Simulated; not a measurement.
# How long does PBE0 take for In4Sb3?

In4Sb3 has 7 atoms, and is taken here with a charge of +1 and with spin multiplicity 3, which need not be its ground state. A run at the PBE0-D4/def2-TZVP level (350 basis functions) finished in 54 s, on 4 threads of an Arm Neoverse V1, building on an earlier run. Every run below took under a minute.

Neighbour distances: Sb–Sb 2.83 to 2.99 Å, In–Sb 3.17 to 3.44 Å, In–In 3.19 Å. Single points, run with an electronic-structure code. Settings: def2-TZVP (350 functions); unrestricted; no search from other starts; core potential; started from an earlier run. Hardware for each run: 4 threads of an Arm Neoverse V1.

| Method | Energy (hartree) | Wall time |
| --- | --- | --- |
| PBE-D4 | −1481.41564 | 24 s |
| r²SCAN-D4 | −1481.92900 | 55 s |
| PBE0-D4 | −1481.41105 | 54 s |

No ratio to PBE-D4 is drawn for r²SCAN-D4 or PBE0-D4, because of a start from an earlier run.

The PBE0-D4 run was launched with `dft run in.yaml --threads 4 --pin off --events-out ev --progress --plain --max-ram 6963MiB`.

Each time is the wall time of a single run on a host shared with other jobs, which makes it rough. The program was a development build of December 2026, and later builds may differ in speed. The results hold for the settings shown, and need not be converged.
